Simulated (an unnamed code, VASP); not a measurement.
# Ag12: results and run times by method

The system is a slab of composition Ag12. A run at the r²SCAN level (12 atoms, 9×9×1 k mesh) finished in 21 s in the unnamed code, on one NVIDIA H100 GPU and 2 threads of an AMD EPYC 7R13 (Zen 3).

Cell: 12 atoms, edges of 5.514, 5.514 and 24.759 Å, angles of 90°, 90° and 120°. Single point with forces, computed with the unnamed code. Settings: plane waves to 500 eV with PAW (an earlier set); a 9×9×1 k mesh; no spin polarisation. r²SCAN took 21 s on one NVIDIA H100 GPU and 2 threads of an AMD EPYC 7R13 (Zen 3). Result: no gap, largest force 0.065 eV/Å.

Another structure of this composition: 12 atoms, edges of 3.004, 8.496 and 27.160 Å, angles of 90°. Single point with forces and stress, computed with VASP 6.6.1. Settings: plane waves to 400 eV with PAW (Ag); a 12×4×1 k mesh; no spin polarisation; PBE. Result: no gap.

Times are wall-clock times, each measured once on a host shared with other jobs, which makes it rough. Other jobs may have used the GPU too. The times of the unnamed code are those of a development build of December 2026. The results hold for the settings shown, and need not be converged.
